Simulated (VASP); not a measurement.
# Be18O18: results and run times by method

The system is a supercell of composition Be18O18 with a charge of +1 per cell. A run at the r²SCAN+U level (36 atoms, 3×3×4 shifted k mesh) needed 6.7 min in VASP, on one NVIDIA H100 GPU and 4 MPI ranks on an AMD EPYC 7R13 (Zen 3).

Cell: 36 atoms, edges of 8.133, 8.133 and 4.378 Å, angles of 90°, 90° and 120°, 6.97 Å³ per atom. Single point with forces, stress and populations, computed with VASP 6.6.1. Settings: plane waves to 580 eV with PAW (Be, O); a 3×3×4 shifted k mesh; spin-polarised. r²SCAN+U (U = 5.04 eV on O) took 6.7 min on one NVIDIA H100 GPU and 4 MPI ranks on an AMD EPYC 7R13 (Zen 3). Result: no gap, largest force 1.191 eV/Å, net moment 0.86 μB.

The forces show that the atoms are well away from equilibrium. The time of r²SCAN+U includes a first step with PBE, which took 3.4 min. A busy host probably lengthened the run of r²SCAN+U.

Another structure of this composition: 36 atoms, edges of 8.153, 8.153 and 4.389 Å, angles of 90°, 90° and 120°, 7.02 Å³ per atom. Single point with forces, stress and populations, run with VASP 6.6.1. Settings: plane waves to 520 eV with PAW (Be, O); a 3×3×4 k mesh; spin-polarised; symmetry off. PBE+U (U = 8.84 eV on O) took 10 min on one NVIDIA H100 GPU and 4 MPI ranks on an AMD EPYC 7R13 (Zen 3). Result: no gap, largest force 0.939 eV/Å, net moment 0.01 μB.

The forces show that the atoms are well away from equilibrium.

Each step of the r²SCAN+U run was launched with `mpirun -np 4 vasp_std > vasp.out`.

Times are wall-clock times, each measured once on a shared host, where other jobs can slow it. Other jobs may have used the GPU too. Results belong to these settings; their convergence is not shown here.
